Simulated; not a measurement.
# Si15C15Se at 3 levels of theory: results, times and hardware

The system is a supercell of composition Si15C15Se with a charge of −2 per cell. A run at the HSE06 level (31 atoms, 1×1×1 shifted k mesh) took 24 s, on one NVIDIA H100 GPU and 2 threads of an AMD EPYC 7R13 (Zen 3), building on an earlier run. Every run below took under a minute.

Cell: 31 atoms, edges of 7.586 Å, angles of 109.5°, 10.84 Å³ per atom. Single points with forces, computed with an electronic-structure code. Settings: a 1×1×1 shifted k mesh; no spin polarisation. Each run used one NVIDIA H100 GPU and 2 threads of an AMD EPYC 7R13 (Zen 3).
- PBE (plane waves to 550 eV with PAW (an earlier set)): 13 s; gap 1.96 eV, largest force 0.039 eV/Å
- r²SCAN (plane waves to 500 eV with PAW (an earlier set)): 5.1 s; gap 2.31 eV, largest force 0.591 eV/Å
- HSE06 (plane waves to 420 eV with PAW (an earlier set); started from an earlier run; also populations and analysis of states): 24 s; largest force 0.509 eV/Å

No ratio to PBE is drawn for r²SCAN or HSE06, since the runs differ in settings. At one k point in this cell, the results of HSE06 may be off.

Times are wall-clock times, each measured once on a shared host, where other jobs can slow it. Other jobs may have used the GPU too. The times of the program are those of a development build of December 2026. Gaps lie between the cell's highest filled and lowest empty level on the k mesh. The 1×1×1 mesh is coarse, and a denser one would cost more. The results hold for the settings shown, and need not be converged.
